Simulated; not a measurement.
# C12H16Hf6O32: results and run times by method

C12H16Hf6O32 has 66 atoms, and is taken here as neutral and with spin multiplicity 3, which need not be its ground state. A run at the PBE0-D4/def2-TZVP level (1700 basis functions) finished in 92 s, on one NVIDIA H100 GPU and 11 threads of an AMD EPYC 7R13 (Zen 3).

Neighbour distances include: Hf–Hf 3.54 Å, Hf–O 2.07 to 2.27 Å, C–O 1.26 Å, O–H 0.97 Å. Single points, computed with an electronic-structure code. Settings: def2-TZVP (1700 functions); unrestricted; no search from other starts; density fitting; core potential. Hardware for each run: one NVIDIA H100 GPU and 11 threads of an AMD EPYC 7R13 (Zen 3).

| Method | Energy (hartree) | Wall time | Notes |
| --- | --- | --- | --- |
| PBE-D4 | −3162.72908 | 34 s | started from an earlier run |
| PBE0-D4 | −3162.40963 | 92 s |  |

No ratio is drawn from the two times, since the runs differ in settings.

The PBE0-D4 run was launched with `dft run in.yaml --threads 11 --pin off --events-out ev --progress --plain --max-ram 174080MiB --backend cuda --devices 0, --max-vram 75GiB`.

Each time is the wall time of a single run on a shared host, where other jobs can slow it. The program was a development build of December 2026, and later builds may differ in speed. The results hold for the settings shown, and need not be converged.
